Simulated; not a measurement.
# C11H20: results and run times by method

C11H20 (SMILES C1CCC2(CC1)CCCCC2) has 31 atoms, and is taken here as neutral and with spin multiplicity 1. A run at the CCSD(T)/def2-TZVPP level (621 basis functions) took 7.1 min, on one NVIDIA H100 GPU and 4 threads of an AMD EPYC 7R13 (Zen 3).

Neighbour distances: C–C 1.52 to 1.54 Å, C–H 1.09 to 1.10 Å. Single points, computed with an electronic-structure code. Settings: def2-TZVPP (621 functions). Each run used one NVIDIA H100 GPU and 4 threads of an AMD EPYC 7R13 (Zen 3).

| Method | Energy (hartree) | Correlation energy (hartree) | HOMO–LUMO gap (eV) | Dipole (D) | Wall time | Notes |
| --- | --- | --- | --- | --- | --- | --- |
| LDA | −427.33726 | – | 6.75 | – | 3.1 s |  |
| revPBE-D4 | −431.34797 | – | 6.89 | – | 3.2 s |  |
| B97M-V | −431.42285 | – | 7.32 | – | 4.5 s |  |
| r²SCAN-D4 | −431.13592 | – | 7.71 | 0.11 | 5.0 s | also forces |
| HSE06-D4 | −430.86653 | – | 8.14 | – | 4.3 s |  |
| PBE0-D4 | −430.89624 | – | 8.91 | – | 3.1 s |  |
| r²SCAN0-D4 | −431.11159 | – | 9.48 | – | 3.8 s |  |
| B2PLYP | −430.97595 | – | – | – | 6.0 s | 11 frozen orbitals |
| RPA@PBE | −431.40914 | −3.14840 | – | – | 9.0 s | 11 frozen orbitals |
| CCSD(T) | −430.44702 | −2.08411 | – | – | 7.1 min | 11 frozen orbitals |

No ratio to LDA is drawn for the higher levels, because of different settings or a GPU on a shared host.

The CCSD(T) run was launched with `dft run in.yaml --threads 4 --pin off --events-out ev --progress --plain --max-ram 46080MiB --backend cuda --devices 0, --max-vram 37GiB`.

Times are wall-clock times, each measured once on a host shared with other jobs, which makes it rough. Other jobs may have used the GPU too. The program was a development build of December 2026, and later builds may differ in speed. Unless noted, its times include a search for a lower state from other starts. Results belong to these settings; their convergence is not shown here.
